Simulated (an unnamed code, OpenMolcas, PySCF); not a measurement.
The cost of calculations on BH2F

BH2F has 4 atoms, and is taken here as neutral and with spin multiplicity 3, which need not be its ground state. A run at the CCSDT(Q)/cc-pVTZ level (88 basis functions) finished in 26 s in the unnamed code, on one NVIDIA H100 GPU and 2 threads of an AMD EPYC 7R13 (Zen 3).

Neighbour distances: B–F 1.32 Å, B–H 1.20 Å. Single points, run with the unnamed code. Settings: unrestricted.

Method    Basis                       Energy (hartree)  Correlation energy (hartree)  Dipole (D)  Wall time  Hardware                                            Notes
PBE       cc-pVTZ (88 functions)      −125.63735        –                             –           6.5 s      1 × NVIDIA H100 + 2 threads, AMD EPYC 7R13 (Zen 3)
r²SCAN    cc-pVTZ (88 functions)      −125.71790        –                             0.68        6.5 s      1 × NVIDIA H100 + 2 threads, AMD EPYC 7R13 (Zen 3)  also forces
HF        cc-pVTZ (88 functions)      −125.15061        –                             –           0.85 s     1 thread, AMD EPYC 7R13 (Zen 3)
B3LYP     cc-pVTZ (88 functions)      −125.77917        –                             –           6.0 s      1 × NVIDIA H100 + 2 threads, AMD EPYC 7R13 (Zen 3)
PBE0      cc-pVTZ (88 functions)      −125.63517        –                             0.82        7.0 s      1 × NVIDIA H100 + 2 threads, AMD EPYC 7R13 (Zen 3)  also forces
ωB97M-V   cc-pVTZ (88 functions)      −125.71551        –                             0.81        9.5 s      1 × NVIDIA H100 + 2 threads, AMD EPYC 7R13 (Zen 3)  also forces
B2PLYP    cc-pVTZ (88 functions)      −125.68232        –                             –           5.5 s      1 × NVIDIA H100 + 2 threads, AMD EPYC 7R13 (Zen 3)  2 frozen orbitals
RPA@PBE   cc-pVTZ (88 functions)      −125.72474        −0.60030                      –           6.5 s      1 × NVIDIA H100 + 2 threads, AMD EPYC 7R13 (Zen 3)  2 frozen orbitals
CCSD(T)   cc-pVTZ (88 functions)      −125.53648        −0.38587                      –           6.5 s      1 × NVIDIA H100 + 2 threads, AMD EPYC 7R13 (Zen 3)  2 frozen orbitals; also forces
CCSD(T)   def2-QZVPP (174 functions)  −125.57732        −0.41281                      –           27 s       4 threads, Arm Neoverse N1                          2 frozen orbitals
CCSDT(Q)  cc-pVTZ (88 functions)      −125.53766        −0.38705                      –           26 s       1 × NVIDIA H100 + 2 threads, AMD EPYC 7R13 (Zen 3)  2 frozen orbitals

No ratio to PBE/cc-pVTZ is drawn for the higher levels, because of different hardware or settings or searches for a lower state. CCSDT(Q)/cc-pVTZ lies 1.18 millihartree below CCSD(T)/cc-pVTZ.

Neighbour distances: B–F 1.32 Å, B–H 1.20 Å. Single points, computed with PySCF 2.14.0. Settings: STO-3G (12 functions); unrestricted. Each run used 1 thread of an Arm Neoverse V1.

Method   Energy (hartree)  Correlation energy (hartree)  Dipole (D)  Notes
PBE      −123.80514        –                             0.73
r²SCAN   −123.90459        –                             0.67
B3LYP    −123.94124        –                             0.74
B2PLYP   −123.76916        –                             –           2 frozen orbitals
MP2      −123.41198        −0.04415                      –           2 frozen orbitals
CISD     −123.43864        −0.07081                      –           2 frozen orbitals
CCSD(T)  −123.44275        −0.07492                      –           2 frozen orbitals
CCSDT    −123.44374        −0.07591                      –           2 frozen orbitals

No ratio to PBE is drawn for the higher levels, because of a very short run. CCSDT lies 0.99 millihartree below CCSD(T).

The geometry is the same as just above. Single points, computed with OpenMolcas 26.06. Settings: STO-3G (12 functions). Each one ran with 1 thread of an Arm Neoverse V2.

Method   Energy (hartree)  Dipole (D)  Notes
PBE      −123.80515        0.73        unrestricted
r²SCAN   −123.90459        0.68        unrestricted
HF       −123.36783        2.15        unrestricted
B3LYP    −123.94124        0.74        unrestricted
CCSD(T)  −123.44270        –           2 frozen orbitals; restricted open-shell

The CCSDT(Q)/cc-pVTZ run was launched with:
    dft run in.yaml --threads 2 --pin off --events-out ev --progress --plain --max-ram 24576MiB --backend cuda --devices 0, --max-vram 18GiB

Each time is the wall time of a single run on a host shared with other jobs, which makes it rough. Other jobs may have used the GPU too. The unnamed code was a development build of December 2026, and later builds may differ in speed. Unless noted, its times include a search for a lower state from other starts. The results hold for the settings shown, and need not be converged.
